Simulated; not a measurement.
# C2H8AlClSi at 8 levels of theory: results, times and hardware

C2H8AlClSi (SMILES C[SiH2][Al]([CH3])[Cl]) has 13 atoms, and is taken here as neutral and with spin multiplicity 1. A run at the CCSD(T)/def2-TZVPP level (300 basis functions) took 1.8 min, on 4 threads of an AMD EPYC 9R45 (Zen 5). Every run below took under five minutes.

Neighbour distances include: Al–Cl 2.11 Å, Al–Si 2.45 Å, Si–C 1.88 Å, Al–C 1.95 Å. Single points, run with an electronic-structure code. Hardware for each run: 4 threads of an AMD EPYC 9R45 (Zen 5).

| Method | Basis | Energy (hartree) | Correlation energy (hartree) | HOMO–LUMO gap (eV) | Dipole (D) | Wall time | Notes |
| --- | --- | --- | --- | --- | --- | --- | --- |
| PBE-D4 | def2-TZVPP (300 functions) | −1072.70878 | – | 3.95 | 2.52 | 1.8 s | also forces |
| r²SCAN-D4 | def2-TZVPP (300 functions) | −1073.16498 | – | 4.41 | 2.57 | 2.9 s | also forces |
| PBE0-D4 | def2-TZVPP (300 functions) | −1072.81699 | – | 5.80 | – | 2.2 s |  |
| ωB97M-V | def2-TZVPP (300 functions) | −1073.17770 | – | 9.45 | 2.51 | 8.0 s | also forces |
| ωB97X-V | def2-TZVPP (300 functions) | −1073.12196 | – | 9.94 | – | 5.0 s |  |
| B2PLYP | def2-TZVPP (300 functions) | −1072.84784 | – | – | – | 3.9 s | 17 frozen orbitals |
| MP2 | def2-QZVPP (564 functions) | −1071.73196 | −0.80302 | – | – | 16 s | 17 frozen orbitals |
| CCSD(T) | def2-TZVPP (300 functions) | −1071.74478 | −0.84817 | – | – | 1.8 min | 17 frozen orbitals |

At the same numerical settings on the same kind of machine, r²SCAN-D4/def2-TZVPP took about 1.6 times as long as PBE-D4/def2-TZVPP, and ωB97M-V/def2-TZVPP about 4.4 times. No ratio to PBE-D4/def2-TZVPP is drawn for the other higher levels, since the runs differ in settings.

The CCSD(T)/def2-TZVPP run was launched with `dft run in.yaml --threads 4 --pin off --events-out ev --progress --plain --max-ram 10444MiB`.

Each time is the wall time of a single run on a host shared with other jobs, which makes it rough. The times of the program are those of a development build of December 2026. Unless noted, its times include a search for a lower state from other starts. The results hold for the settings shown, and need not be converged.
